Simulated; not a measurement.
# The cost of calculations on C3H9GeNO

C3H9GeNO (SMILES CC(C)[O][Ge][NH2]) has 15 atoms, and is taken here as neutral and with spin multiplicity 1. A run at the CCSD(T)/def2-SVP level (147 basis functions) finished in 31 s, on 4 threads of an Arm Neoverse V2.

Neighbour distances include: Ge–O 1.79 Å, Ge–N 1.83 Å, C–O 1.41 Å, C–C 1.52 Å. Single points, run with an electronic-structure code. Each one ran with 4 threads of an Arm Neoverse V2.

| Method | Basis | Energy (hartree) | Correlation energy (hartree) | HOMO–LUMO gap (eV) | Dipole (D) | Wall time | Notes |
| --- | --- | --- | --- | --- | --- | --- | --- |
| BLYP-D4 | def2-TZVPP (329 functions) | −2326.85116 | – | 4.31 | – | 3.5 s |  |
| revPBE-D4 | def2-TZVPP (329 functions) | −2326.65907 | – | 4.35 | – | 3.0 s |  |
| B97M-V | def2-TZVPP (329 functions) | −2326.44318 | – | 4.73 | – | 15 s |  |
| r²SCAN-D4 | def2-TZVPP (329 functions) | −2326.71351 | – | 4.67 | 2.22 | 8.0 s | also forces |
| BHLYP-D4 | def2-TZVPP (329 functions) | −2326.70926 | – | 8.06 | – | 6.0 s |  |
| HSE06-D4 | def2-TZVPP (329 functions) | −2326.30343 | – | 5.43 | – | 6.0 s |  |
| PBE0-D4 | def2-TZVPP (329 functions) | −2326.31729 | – | 6.21 | – | 5.5 s |  |
| B2PLYP | def2-TZVPP (329 functions) | −2326.29044 | – | – | – | 11 s | 14 frozen orbitals |
| MP2 | def2-TZVPP (329 functions) | −2324.87876 | −1.21433 | – | – | 7.5 s | 14 frozen orbitals |
| RPA@PBE | def2-TZVPP (329 functions) | −2325.52684 | −1.94527 | – | – | 13 s | 14 frozen orbitals |
| CCSD(T) | def2-SVP (147 functions) | −2324.19315 | −1.08544 | – | – | 31 s | 14 frozen orbitals |

With matching settings and hardware, B2PLYP/def2-TZVPP took about 3.2 times as long as BLYP-D4/def2-TZVPP, MP2/def2-TZVPP about 2.2 times and RPA@PBE/def2-TZVPP about 3.6 times. No ratio to BLYP-D4/def2-TZVPP is drawn for r²SCAN-D4/def2-TZVPP or CCSD(T)/def2-SVP, since the runs differ in settings.

The CCSD(T)/def2-SVP run was launched with `dft run in.yaml --threads 4 --pin off --events-out ev --progress --plain --max-ram 11315MiB`.

Times are wall-clock times, each measured once on a shared host, where other jobs can slow it. The program was a development build of December 2026, and later builds may differ in speed. Unless noted, its times include a search for a lower state from other starts. The results hold for the settings shown, and need not be converged.
